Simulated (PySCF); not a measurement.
# Timings for C7H7NO: revPBE, PBE0 and more

C7H7NO (SMILES NC(=O)C1=CC2C3C1C23) has 16 atoms, and is taken here as neutral and with spin multiplicity 1. An NMR calculation at the PBE0/pcSseg-1 level (188 basis functions) finished in 21 s in PySCF, on 1 thread of an Intel Xeon 6975P-C (Granite Rapids).

Neighbour distances include: C–O 1.22 Å, C–N 1.36 Å, C–C 1.34 to 1.52 Å, N–H 1.00 to 1.01 Å. NMR calculations, computed with PySCF 2.14.0 (with in-house routines). Settings: density fitting. Hardware for each run: 1 thread of an Intel Xeon 6975P-C (Granite Rapids).

| Method | Basis | Mean C shielding (ppm) | Mean H shielding (ppm) | HOMO–LUMO gap (eV) | Wall time | Notes |
| --- | --- | --- | --- | --- | --- | --- |
| revPBE | IGLO-II (240 functions) | 94.2 | 28.29 | 3.68 | 40 s | also field gradients and a triplet excitation |
| PBE0 | pcSseg-1 (188 functions) | 93.8 | 27.66 | 5.71 | 21 s | also field gradients |
| mPW1PW91 | pcSseg-1 (188 functions) | 92.8 | 27.72 | 5.72 | 21 s |  |

No ratio to revPBE/IGLO-II is drawn for PBE0/pcSseg-1 or mPW1PW91/pcSseg-1, since the runs differ in settings.

Each time is the wall time of a single run on a host shared with other jobs, which makes it rough. The results hold for the settings shown, and need not be converged.
